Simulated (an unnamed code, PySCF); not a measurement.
CH3Se at 17 levels of theory: results, times and hardware

CH3Se (SMILES C[Se-]) has 5 atoms, and is taken here with a charge of −1 and with spin multiplicity 1.

Neighbour distances: C–Se 1.94 Å, C–H 1.09 Å. Single points, run with the unnamed code. Settings: STO-3G (26 functions). Each run used 1 thread of an Arm Neoverse V1.

Method    Energy (hartree)  Correlation energy (hartree)  Wall time  Notes
BLYP      −2414.01463       –                             1.2 s
PBE       −2413.69048       –                             1.2 s
r²SCAN    −2414.23871       –                             2.8 s
HF        −2412.55488       –                             0.18 s
B3LYP     −2414.16805       –                             1.3 s
HSE06     −2413.91614       –                             1.5 s
ωB97M-V   −2414.25497       –                             18 s
B2PLYP    −2413.76880       –                             1.6 s      10 frozen orbitals
MP2       −2412.61967       −0.06478                      0.18 s     10 frozen orbitals
RPA@PBE   −2412.68546       −0.13686                      1.7 s      10 frozen orbitals
CCSD(T)   −2412.64169       −0.08680                      0.26 s     10 frozen orbitals
CCSDT     −2412.64180       −0.08691                      0.56 s     10 frozen orbitals
CCSDT(Q)  −2412.64187       −0.08699                      0.66 s     10 frozen orbitals
CCSDTQ    −2412.64188       −0.08700                      23 s       10 frozen orbitals
full CI   −2412.64188       –                             10 s       10 frozen orbitals

At the same numerical settings on the same kind of machine, B2PLYP took about 1.3 times as long as PBE, RPA@PBE about 1.4 times and full CI about 8.4 times. No ratio to PBE is drawn for some of the others, because of different settings or a very short run. CCSDTQ lies 0.19 millihartree below CCSD(T).

Neighbour distances: C–Se 1.94 Å, C–H 1.09 Å. TDDFT calculations with polarisability, computed with PySCF 2.14.0 (with in-house routines). Settings: density fitting.

Method   Basis                        Lowest singlet excitation (eV)  HOMO–LUMO gap (eV)  Hardware                                       Notes
HCTH407  ANO-RCC-VDZP (56 functions)  2.26                            2.22                1 thread, Intel Xeon 6975P-C (Granite Rapids)  6 singlets
PBE0     def2-SVPD (85 functions)     3.16                            4.23                1 thread, Arm Neoverse V1                      6 singlets and 2 triplets

The full CI/STO-3G run was launched with:
    dft run in.yaml --threads 1 --pin off --max-ram 2610MiB --events-out events.jsonl --progress --plain --runs-dir runs

Times are wall-clock times, each measured once on a host shared with other jobs, which makes it rough. The times of the unnamed code are those of a development build of December 2026. Unless noted, its times include a search for a lower state from other starts. The results hold for the settings shown, and need not be converged.
